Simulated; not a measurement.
# How long does CCSD(T) take for AlSiHSeO?

AlSiHSeO (SMILES [Al][O][SiH]=[Se]) has 5 atoms, and is taken here as neutral and with spin multiplicity 1. A run at the CCSD(T)/def2-TZVP level (159 basis functions) took 41 s, on 2 threads of an AMD EPYC 7R43 (Zen 3). Every run below took under a minute.

Neighbour distances: Si–Se 2.08 Å, Si–O 1.64 Å, Al–O 1.75 Å, Si–H 1.49 Å. Single points, run with an electronic-structure code. Each one ran with 2 threads of an AMD EPYC 7R43 (Zen 3).

| Method | Basis | Energy (hartree) | Correlation energy (hartree) | HOMO–LUMO gap (eV) | Dipole (D) | Wall time | Notes |
| --- | --- | --- | --- | --- | --- | --- | --- |
| PBE0 | def2-TZVPD (192 functions) | −3008.86335 | – | 4.72 | 3.52 | 9.0 s | also forces |
| CCSD(T) | def2-TZVP (159 functions) | −3007.01699 | −0.70176 | – | – | 41 s | 20 frozen orbitals |

No ratio is drawn from the two times, since the runs differ in settings.

Another geometry was used too. Neighbour distances: Si–Se 2.10 Å, Si–O 1.62 Å, Al–O 1.69 Å, Si–H 1.45 Å. Single point, run with an electronic-structure code. Settings: def2-SVP (87 functions); no search from other starts. r²SCAN-D4 took 1.7 s on 2 threads of an AMD EPYC 7R43 (Zen 3). Result: energy −3008.78658 hartree, HOMO–LUMO gap 3.19 eV.

The CCSD(T)/def2-TZVP run was launched with `dft run input.yaml --threads 2 --pin off --max-ram 4350MiB --events-out events.jsonl --progress --plain --runs-dir runs`.

Times are wall-clock times, each measured once on a shared host, where other jobs can slow it. The times of the program are those of a development build of December 2026. Unless noted, its times include a search for a lower state from other starts. Results belong to these settings; their convergence is not shown here.
